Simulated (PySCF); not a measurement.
# How long does B2PLYP take for CH3BBr?

CH3BBr (SMILES C[B]Br) has 6 atoms, and is taken here as neutral and with spin multiplicity 4, which need not be its ground state. A run at the B2PLYP/aug-cc-pVDZ level (109 basis functions) took 30 s in PySCF, on 1 thread of an AMD EPYC 9R45 (Zen 5).

Neighbour distances: B–Br 1.89 Å, B–C 1.54 Å, C–H 1.09 to 1.10 Å. Single points, run with PySCF 2.14.0. Settings: unrestricted.

| Method | Basis | Energy (hartree) | Dipole (D) | Wall time | Hardware | Notes |
| --- | --- | --- | --- | --- | --- | --- |
| PBE | aug-cc-pVDZ (109 functions) | −2638.18007 | 1.69 | 23 s | 1 thread, Intel Xeon 6975P-C (Granite Rapids) |  |
| revPBE | aug-cc-pVDZ (109 functions) | −2638.43116 | 1.69 | 23 s | 1 thread, Intel Xeon 6975P-C (Granite Rapids) |  |
| TPSS | aug-cc-pVDZ (109 functions) | −2638.59245 | 1.65 | 47 s | 1 thread, Intel Xeon 6975P-C (Granite Rapids) |  |
| r²SCAN | aug-cc-pVDZ (109 functions) | −2638.61123 | 1.68 | 50 s | 1 thread, Intel Xeon 6975P-C (Granite Rapids) |  |
| HF | 3-21G (46 functions) | −2623.77294 | 3.54 | 0.64 s | 1 thread, AMD EPYC 9R45 (Zen 5) |  |
| B3LYP | aug-cc-pVDZ (109 functions) | −2638.69032 | 1.84 | 27 s | 1 thread, Intel Xeon 6975P-C (Granite Rapids) |  |
| M06-2X | aug-cc-pVDZ (109 functions) | −2638.66895 | 2.58 | 68 s | 1 thread, Intel Xeon 6975P-C (Granite Rapids) |  |
| PBE0 | aug-cc-pVDZ (109 functions) | −2638.27876 | 1.97 | 29 s | 1 thread, Intel Xeon 6975P-C (Granite Rapids) |  |
| B2PLYP | aug-cc-pVDZ (109 functions) | −2638.14770 | – | 30 s | 1 thread, AMD EPYC 9R45 (Zen 5) | 11 frozen orbitals |

At the same numerical settings on the same kind of machine, r²SCAN/aug-cc-pVDZ took about 2.2 times as long as PBE/aug-cc-pVDZ, and PBE0/aug-cc-pVDZ about 1.2 times. No ratio to PBE/aug-cc-pVDZ is drawn for B2PLYP/aug-cc-pVDZ, since the runs differ in hardware and settings.

The B2PLYP/aug-cc-pVDZ run was launched with `OMP_NUM_THREADS=1 python run.py`.

Times are wall-clock times, each measured once on a host shared with other jobs, which makes it rough. Results belong to these settings; their convergence is not shown here.
